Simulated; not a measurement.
# The cost of calculations on C6H8O

C6H8O (SMILES CC1=CC=C(O)C1) has 15 atoms, and is taken here as neutral and with spin multiplicity 1. A run at the r²SCAN-D4/def2-SVP level (138 basis functions) needed 5.7 s, on 2 threads of an Intel Xeon at 2.5 GHz (Skylake/Cascade Lake). Every run below took under ten seconds.

Neighbour distances: C–O 1.36 Å, C–C 1.34 to 1.50 Å, O–H 0.96 Å, C–H 1.07 to 1.09 Å. Single points, run with an electronic-structure code. Each run used 2 threads of an Intel Xeon at 2.5 GHz (Skylake/Cascade Lake).
- r²SCAN-D4 (def2-SVP, 138 functions; no search from other starts): 5.7 s; energy −308.23546 hartree, HOMO–LUMO gap 3.68 eV
- HF (STO-3G, 43 functions): 0.92 s; energy −302.87944 hartree

No cost ratio is given, since the runs differ in settings.

The r²SCAN-D4/def2-SVP run was launched with `dft run input.yaml --threads 2 --pin off --max-ram 5220MiB --events-out events.jsonl --progress --plain --runs-dir runs`.

Times are wall-clock times, each measured once on a shared host, where other jobs can slow it. The times of the program are those of a development build of December 2026. Unless noted, its times include a search for a lower state from other starts. Results belong to these settings; their convergence is not shown here.
